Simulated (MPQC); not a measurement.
# The cost of calculations on ZnH

ZnH has 2 atoms, and is taken here with a charge of −1 and with spin multiplicity 1. A run at the MP2/pcseg-1 level (41 basis functions) finished in 0.60 s in MPQC, on 1 thread of an Arm Neoverse V2, building on an earlier run. Every run below took under ten seconds.

Neighbour distances: Zn–H 1.70 Å. Single points, run with MPQC 2.3.1. Settings: started from an earlier run.
- B3LYP (6-31G**, 39 functions; unrestricted): 7.8 s on 1 thread of an Arm Neoverse V1; energy −1779.65292 hartree
- MP2 (pcseg-1, 41 functions; Cartesian functions): 0.60 s on 1 thread of an Arm Neoverse V2; energy −1778.50090 hartree, correlation energy −0.41163 hartree

No ratio is drawn from the two times, since the runs differ in hardware and settings. The highest filled level lies above zero in at least one run, where the extra charge is then held only by the finite basis.

The MP2/pcseg-1 run was launched with `mpqc -o job.out job.in`.

Each time is the wall time of a single run on a shared host, where other jobs can slow it. Results belong to these settings; their convergence is not shown here.
